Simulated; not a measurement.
# Timings for W18CS35: PBE, HSE06 and more

The system is a supercell of composition W18CS35 with a charge of −2 per cell. A run at the HSE06 level (54 atoms, 1×1×1 shifted k mesh) needed 23 s, on one NVIDIA H100 GPU and 2 threads of an AMD EPYC 7R13 (Zen 3), building on an earlier run. Every run below took under a minute.

Cell: 54 atoms, edges of 9.381, 9.381 and 12.165 Å, angles of 90°, 90° and 120°, 17.17 Å³ per atom. Single points with forces, run with an electronic-structure code. Settings: a 1×1×1 shifted k mesh; no spin polarisation. Each run used one NVIDIA H100 GPU and 2 threads of an AMD EPYC 7R13 (Zen 3).

| Method | Basis | Gap (eV) | Largest force (eV/Å) | Wall time | Notes |
| --- | --- | --- | --- | --- | --- |
| LDA | PAW (an earlier set), 420 eV | 0.51 | 0.569 | 5.0 s |  |
| PBE | PAW (an earlier set), 550 eV | 0.53 | 0.013 | 2.0 s |  |
| r²SCAN | PAW (an earlier set), 500 eV | 0.59 | 0.309 | 3.5 s |  |
| HSE06 | PAW (an earlier set), 420 eV | – | 0.551 | 23 s | started from an earlier run; also populations and analysis of states |

No ratio to PBE is drawn for r²SCAN or HSE06, since the runs differ in settings. At one k point in this cell, the results of HSE06 may be off.

Each time is the wall time of a single run on a host shared with other jobs, which makes it rough. Other jobs may have used the GPU too. The program was a development build of December 2026, and later builds may differ in speed. Gaps lie between the cell's highest filled and lowest empty level on the k mesh. The 1×1×1 mesh is coarse, and a denser one would cost more. The results hold for the settings shown, and need not be converged.
